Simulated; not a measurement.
# BGeHO at 11 levels of theory: results, times and hardware

BGeHO has 4 atoms, and is taken here with a charge of +1 and with spin multiplicity 4, which need not be its ground state. A run at the CCSDT(Q)/cc-pVDZ level (60 basis functions) took 97 s, on 1 thread of an Arm Neoverse V1.

Neighbour distances: Ge–O 1.62 Å, B–Ge 1.88 Å, B–H 1.18 Å. Single points, computed with an electronic-structure code. Settings: cc-pVDZ (60 functions); unrestricted. Each one ran with 1 thread of an Arm Neoverse V1.

| Method | Energy (hartree) | Correlation energy (hartree) | Wall time | Notes |
| --- | --- | --- | --- | --- |
| PBE | −2176.67623 | – | 13 s |  |
| B97M-V | −2176.70966 | – | 54 s |  |
| r²SCAN | −2177.05075 | – | 34 s |  |
| HF | −2175.00686 | – | 6.5 s |  |
| HSE06 | −2176.73025 | – | 12 s |  |
| PBE0 | −2176.73413 | – | 11 s |  |
| ωB97M-V | −2176.95839 | – | 60 s |  |
| B2PLYP | −2176.59984 | – | 17 s | 16 frozen orbitals |
| RPA@PBE | −2175.43964 | −0.47408 | 22 s | 16 frozen orbitals |
| CCSD(T) | −2175.30066 | −0.29380 | 31 s | 16 frozen orbitals |
| CCSDT(Q) | −2175.30329 | −0.29642 | 97 s | 16 frozen orbitals |

No ratio to PBE is drawn for the higher levels, because of searches for a lower state. CCSDT(Q) lies 2.63 millihartree below CCSD(T).

The CCSDT(Q) run was launched with `dft run in.yaml --threads 1 --pin off --events-out ev --progress --plain --max-ram 2393MiB`.

Each time is the wall time of a single run on a shared host, where other jobs can slow it. The program was a development build of December 2026, and later builds may differ in speed. Unless noted, its times include a search for a lower state from other starts. The results hold for the settings shown, and need not be converged.
